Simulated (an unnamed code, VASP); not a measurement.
ZrHgCl6: results and run times by method

The system is a crystal of composition ZrHgCl6. A relaxation of cell and atoms at the r²SCAN+rVV10 level (8 atoms, 4×4×2 k mesh) took 3.2 min in the unnamed code, on 4 threads of an Arm Neoverse V2.

Starting cell: 8 atoms, space group Amm2, edges of 5.053, 5.053 and 11.166 Å, angles of 90°, 90° and 90.4°, 35.63 Å³ per atom. Relaxation of cell and atoms, computed with the unnamed code. Settings: plane waves to 500 eV with PAW; a 4×4×2 k mesh; no spin polarisation. r²SCAN+rVV10 took 3.2 min on 4 threads of an Arm Neoverse V2. Result: relaxed volume 34.72 Å³/atom, no gap.

Starting cell: 8 atoms, space group P1, edges of 3.606, 8.107 and 8.205 Å, angles of 63.3°, 89.9° and 89.9°, 26.79 Å³ per atom. Relaxation of cell and atoms, run with VASP 6.6.1. Settings: plane waves to 500 eV with PAW (Cl, Hg, Zr_sv); a 6×4×4 k mesh; no spin polarisation; PBEsol. Result: relaxed volume 26.93 Å³/atom, gap 1.45 eV.

The r²SCAN+rVV10 run was launched with:
    dft run input.yaml --threads 4 --pin off --max-ram 4608MiB --backend cpu --events-out ev --progress --plain --runs-dir out

Times are wall-clock times, each measured once on a shared host, where other jobs can slow it. The unnamed code was a development build of December 2026, and later builds may differ in speed. Gaps are read on the k mesh, which can miss the band edges. Results belong to these settings; their convergence is not shown here.
